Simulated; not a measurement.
# The cost of calculations on C2H2Mg

C2H2Mg has 5 atoms, and is taken here as neutral and with spin multiplicity 1. A run at the r²SCAN-D4/def2-SVP level (56 basis functions) needed 0.68 s, on 2 threads of an Intel Xeon at 2.7 GHz. Every run below took under ten seconds.

Neighbour distances: Mg–C 2.26 Å, C–C 1.25 Å, C–H 1.07 to 1.08 Å. Single points, computed with an electronic-structure code. Each one ran with 2 threads of an Intel Xeon at 2.7 GHz.

| Method | Basis | Energy (hartree) | Wall time | Notes |
| --- | --- | --- | --- | --- |
| r²SCAN-D4 | def2-SVP (56 functions) | −277.16033 | 0.68 s | no search from other starts |
| HF | STO-3G (21 functions) | −272.83589 | 0.10 s |  |

No cost ratio is given, since the runs differ in settings.

The r²SCAN-D4/def2-SVP run was launched with `dft run input.yaml --threads 2 --pin off --max-ram 4350MiB --events-out events.jsonl --progress --plain --runs-dir runs`.

Each time is the wall time of a single run on a host shared with other jobs, which makes it rough. The times of the program are those of a development build of December 2026. Unless noted, its times include a search for a lower state from other starts. Results belong to these settings; their convergence is not shown here.
